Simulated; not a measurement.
# How long does CCSDT(Q) take for GeAsH3?

GeAsH3 has 5 atoms, and is taken here as neutral and with spin multiplicity 5, which need not be its ground state. A run at the CCSDT(Q)/cc-pVTZ level (128 basis functions) needed 54 s, on one NVIDIA H100 GPU and 2 threads of an AMD EPYC 7R13 (Zen 3).

Neighbour distances: Ge–As 2.42 Å, Ge–H 1.54 Å. Single points, run with an electronic-structure code. Settings: cc-pVTZ (128 functions); unrestricted.

| Method | Energy (hartree) | Correlation energy (hartree) | Wall time | Hardware | Notes |
| --- | --- | --- | --- | --- | --- |
| PBE | −4313.87180 | – | 5.0 s | 1 × NVIDIA H100 + 2 threads, AMD EPYC 7R13 (Zen 3) |  |
| r²SCAN | −4314.50897 | – | 2.4 s | 1 × NVIDIA H100 + 2 threads, AMD EPYC 7R13 (Zen 3) |  |
| HF | −4311.20601 | – | 4.0 s | 1 thread, AMD EPYC 7R13 (Zen 3) |  |
| B3LYP | −4314.61843 | – | 3.3 s | 1 × NVIDIA H100 + 2 threads, AMD EPYC 7R13 (Zen 3) |  |
| PBE0 | −4313.99435 | – | 6.5 s | 1 × NVIDIA H100 + 2 threads, AMD EPYC 7R13 (Zen 3) |  |
| ωB97M-V | −4314.27568 | – | 3.2 s | 1 × NVIDIA H100 + 2 threads, AMD EPYC 7R13 (Zen 3) |  |
| PBE-QIDH | −4313.24105 | – | 3.4 s | 1 × NVIDIA H100 + 2 threads, AMD EPYC 7R13 (Zen 3) | 28 frozen orbitals |
| RPA@PBE | −4311.58673 | −0.42631 | 8.0 s | 1 × NVIDIA H100 + 2 threads, AMD EPYC 7R13 (Zen 3) | 28 frozen orbitals |
| CCSD(T) | −4311.45505 | −0.24904 | 13 s | 1 × NVIDIA H100 + 2 threads, AMD EPYC 7R13 (Zen 3) | 28 frozen orbitals |
| CCSDT(Q) | −4311.45685 | −0.25084 | 54 s | 1 × NVIDIA H100 + 2 threads, AMD EPYC 7R13 (Zen 3) | 28 frozen orbitals |

No ratio to PBE is drawn for the higher levels, because of searches for a lower state. CCSDT(Q) lies 1.80 millihartree below CCSD(T).

The CCSDT(Q) run was launched with `dft run in.yaml --threads 2 --pin off --events-out ev --progress --plain --max-ram 24576MiB --backend cuda --devices 0, --max-vram 18GiB`.

Times are wall-clock times, each measured once on a host shared with other jobs, which makes it rough. Other jobs may have used the GPU too. The program was a development build of December 2026, and later builds may differ in speed. Unless noted, its times include a search for a lower state from other starts. Results belong to these settings; their convergence is not shown here.
